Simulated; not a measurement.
# The cost of calculations on Si2SbH2Cl

Si2SbH2Cl has 6 atoms, and is taken here as neutral and with spin multiplicity 1. A run at the CCSD(T)/def2-SVP level (90 basis functions) took 26 s, on 1 thread of an AMD EPYC (Zen 3).

Neighbour distances include: Sb–Cl 2.95 Å, Si–Sb 2.43 to 3.07 Å, Si–Cl 2.24 Å, Si–Si 2.38 Å. Single points, run with an electronic-structure code. Settings: core potential. Hardware for each run: 1 thread of an AMD EPYC (Zen 3).
- MP2 (def2-TZVPP, 204 functions; 19 frozen orbitals): 38 s; energy −1278.57400 hartree, correlation energy −0.75441 hartree
- CCSD(T) (def2-SVP, 90 functions; 19 frozen orbitals): 26 s; energy −1277.94007 hartree, correlation energy −0.48971 hartree

No ratio is drawn from the two times, since the runs differ in settings.

The CCSD(T)/def2-SVP run was launched with `dft run input.yaml --threads 1 --pin off --max-ram 2610MiB --events-out events.jsonl --progress --plain --runs-dir runs`.

Each time is the wall time of a single run on a shared host, where other jobs can slow it. The times of the program are those of a development build of December 2026. Unless noted, its times include a search for a lower state from other starts. Results belong to these settings; their convergence is not shown here.
